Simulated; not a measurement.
# C8H10 at 2 levels of theory: results, times and hardware

C8H10 (SMILES C=CC1C=CC(C)=C1) has 18 atoms, and is taken here as neutral and with spin multiplicity 1. A run at the r²SCAN-D4/def2-SVP level (162 basis functions) finished in 5.4 s, on 2 threads of an Arm Neoverse V1. Every run below took under ten seconds.

Neighbour distances: C–C 1.32 to 1.50 Å, C–H 1.07 to 1.10 Å. Single points, run with an electronic-structure code. Each run used 2 threads of an Arm Neoverse V1.
- r²SCAN-D4 (def2-SVP, 162 functions; no search from other starts): 5.4 s; energy −310.39071 hartree, HOMO–LUMO gap 4.09 eV
- HF (STO-3G, 50 functions): 0.43 s; energy −304.97197 hartree

No cost ratio is given, since the runs differ in settings.

The r²SCAN-D4/def2-SVP run was launched with `dft run input.yaml --threads 2 --pin off --max-ram 5220MiB --events-out events.jsonl --progress --plain --runs-dir runs`.

Times are wall-clock times, each measured once on a host shared with other jobs, which makes it rough. The times of the program are those of a development build of December 2026. Unless noted, its times include a search for a lower state from other starts. Results belong to these settings; their convergence is not shown here.
